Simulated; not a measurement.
The cost of calculations on C3H7FOS2

C3H7FOS2 (SMILES COC(F)SSC) has 14 atoms, and is taken here as neutral and with spin multiplicity 1. A run at the CCSD(T)/def2-SVP level (141 basis functions) finished in 28 s, on 4 threads of an Arm Neoverse V1. Every run below took under a minute.

Neighbour distances include: S–S 2.07 Å, C–S 1.83 to 1.84 Å, C–F 1.38 Å, C–O 1.38 to 1.43 Å. Single points, run with an electronic-structure code. Hardware for each run: 4 threads of an Arm Neoverse V1.

Method   Basis                       Energy (hartree)  Correlation energy (hartree)  Wall time  Notes
MP2      def2-TZVPP (337 functions)  −1088.51865       −1.35241                      9.0 s      15 frozen orbitals
CCSD(T)  def2-SVP (141 functions)    −1087.68661       −1.15149                      28 s       15 frozen orbitals

No cost ratio is given, since the runs differ in settings.

Another geometry was used too. Neighbour distances include: S–S 2.02 Å, C–S 1.82 to 1.84 Å, C–F 1.37 Å, C–O 1.36 to 1.42 Å. Single point, run with an electronic-structure code. Settings: def2-SVP (141 functions); no search from other starts. r²SCAN-D4 took 1.8 s on 4 threads of an Arm Neoverse V1. Result: energy −1089.29027 hartree.

The CCSD(T)/def2-SVP run was launched with:
    dft run input.yaml --threads 4 --pin off --max-ram 7830MiB --events-out events.jsonl --progress --plain --runs-dir runs

Times are wall-clock times, each measured once on a host shared with other jobs, which makes it rough. The times of the program are those of a development build of December 2026. Unless noted, its times include a search for a lower state from other starts. Results belong to these settings; their convergence is not shown here.
